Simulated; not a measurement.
# Cu5Al at 5 levels of theory: results, times and hardware

Cu5Al has 6 atoms, and is taken here with a charge of −1 and with spin multiplicity 2. A run at the PBE0-D4/def2-SVP level (173 basis functions) needed 19 s, on 4 threads of an Arm Neoverse V2, building on an earlier run.

Neighbour distances: Cu–Cu 2.38 to 2.66 Å, Cu–Al 2.42 to 2.51 Å. Single points, computed with an electronic-structure code. Settings: def2-SVP (173 functions); unrestricted; no search from other starts; started from an earlier run. Hardware for each run: 4 threads of an Arm Neoverse V2.
- LDA: 4.0 s; energy −8429.14136 hartree
- PBE-D4 (also forces): 9.0 s; energy −8442.61682 hartree
- r²SCAN-D4: 28 s; energy −8443.88285 hartree
- PBE0-D4: 19 s; energy −8442.61185 hartree
- r²SCANh-D4: 36 s; energy −8443.76540 hartree

No ratio to PBE-D4 is drawn for r²SCAN-D4, PBE0-D4 or r²SCANh-D4, since the runs differ in settings. The highest filled level lies above zero in at least one run, where the extra charge is then held only by the finite basis.

The PBE0-D4 run was launched with `dft run in.yaml --threads 4 --pin off --events-out ev --progress --plain --max-ram 4787MiB`.

Each time is the wall time of a single run on a host shared with other jobs, which makes it rough. The times of the program are those of a development build of December 2026. The results hold for the settings shown, and need not be converged.
